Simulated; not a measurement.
# Hf6GaO16: results and run times by method

The system is a supercell of composition Hf6GaO16 with a charge of −4 per cell. A run at the HSE06 level (23 atoms, 1×1×1 shifted k mesh) took 16 s, on one NVIDIA H100 GPU and 2 threads of an AMD EPYC 7R13 (Zen 3). Every run below took under a minute.

Cell: 23 atoms, edges of 7.192, 7.352 and 7.330 Å, angles of 58.7°, 60.8° and 60.5°, 11.91 Å³ per atom. Single points with forces, run with an electronic-structure code. Settings: spin-polarised; total moment held. Each run used one NVIDIA H100 GPU and 2 threads of an AMD EPYC 7R13 (Zen 3).

| Method | Basis | k mesh | Gap (eV) | Largest force (eV/Å) | Net moment (μB) | Wall time |
| --- | --- | --- | --- | --- | --- | --- |
| PBE | PAW (an earlier set), 420 eV | 2×2×2 shifted | 0.07 | 0.444 | 1.00 | 7.1 s |
| r²SCAN | PAW (an earlier set), 500 eV | 1×1×1 shifted | 0.30 | 0.302 | 1.00 | 6.3 s |
| HSE06 | PAW (an earlier set), 420 eV | 1×1×1 shifted | 1.05 | 0.827 | 1.00 | 16 s |

No ratio to PBE is drawn for r²SCAN or HSE06, since the runs differ in settings. At one k point in this cell, the results of HSE06 may be off.

Each time is the wall time of a single run on a host shared with other jobs, which makes it rough. Other jobs may have used the GPU too. The program was a development build of December 2026, and later builds may differ in speed. With spin, its times can include a search for a lower state. Gaps lie between the cell's highest filled and lowest empty level on the k mesh. The 1×1×1 mesh is coarse, and a denser one would cost more. Results belong to these settings; their convergence is not shown here.
